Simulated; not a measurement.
# Timings for AsHF2: PBE, CCSDT(Q) and more

AsHF2 has 4 atoms, and is taken here as neutral and with spin multiplicity 3, which need not be its ground state. A run at the CCSDT(Q)/cc-pVDZ level (60 basis functions) finished in 28 s, on one NVIDIA H100 GPU and 2 threads of an AMD EPYC 7R13 (Zen 3).

Neighbour distances: As–F 1.79 Å, As–H 1.51 Å. Single points, computed with an electronic-structure code. Settings: cc-pVDZ (60 functions); unrestricted.

| Method | Energy (hartree) | Correlation energy (hartree) | Dipole (D) | Wall time | Hardware | Notes |
| --- | --- | --- | --- | --- | --- | --- |
| PBE | −2435.54056 | – | – | 1.1 s | 1 thread, AMD EPYC 7R13 (Zen 3) |  |
| r²SCAN | −2435.97401 | – | 1.06 | 3.1 s | 1 thread, AMD EPYC 7R13 (Zen 3) | also forces |
| HF | −2433.56603 | – | – | 0.82 s | 1 thread, AMD EPYC 7R13 (Zen 3) |  |
| B3LYP | −2436.09842 | – | – | 1.9 s | 1 thread, AMD EPYC 7R13 (Zen 3) |  |
| PBE0 | −2435.59946 | – | 1.08 | 2.2 s | 1 thread, AMD EPYC 7R13 (Zen 3) | also forces |
| r²SCAN0 | −2435.92995 | – | – | 3.6 s | 1 thread, AMD EPYC 7R13 (Zen 3) |  |
| B2PLYP | −2435.49314 | – | – | 2.3 s | 1 thread, AMD EPYC 7R13 (Zen 3) | 16 frozen orbitals |
| RPA@PBE | −2434.24438 | −0.73512 | – | 1.9 s | 1 thread, AMD EPYC 7R13 (Zen 3) | 16 frozen orbitals |
| CCSD(T) | −2434.06082 | −0.49479 | – | 10 s | 1 thread, AMD EPYC 7R13 (Zen 3) | 16 frozen orbitals; also forces |
| CCSDT(Q) | −2434.06327 | −0.49722 | – | 28 s | 1 × NVIDIA H100 + 2 threads, AMD EPYC 7R13 (Zen 3) | 16 frozen orbitals |

No ratio to PBE is drawn for the higher levels, because of different hardware or settings or searches for a lower state. CCSDT(Q) lies 2.45 millihartree below CCSD(T).

The CCSDT(Q) run was launched with `dft run in.yaml --threads 2 --pin off --events-out ev --progress --plain --max-ram 24576MiB --backend cuda --devices 0, --max-vram 18GiB`.

Times are wall-clock times, each measured once on a shared host, where other jobs can slow it. Other jobs may have used the GPU too. The times of the program are those of a development build of December 2026. Unless noted, its times include a search for a lower state from other starts. The results hold for the settings shown, and need not be converged.
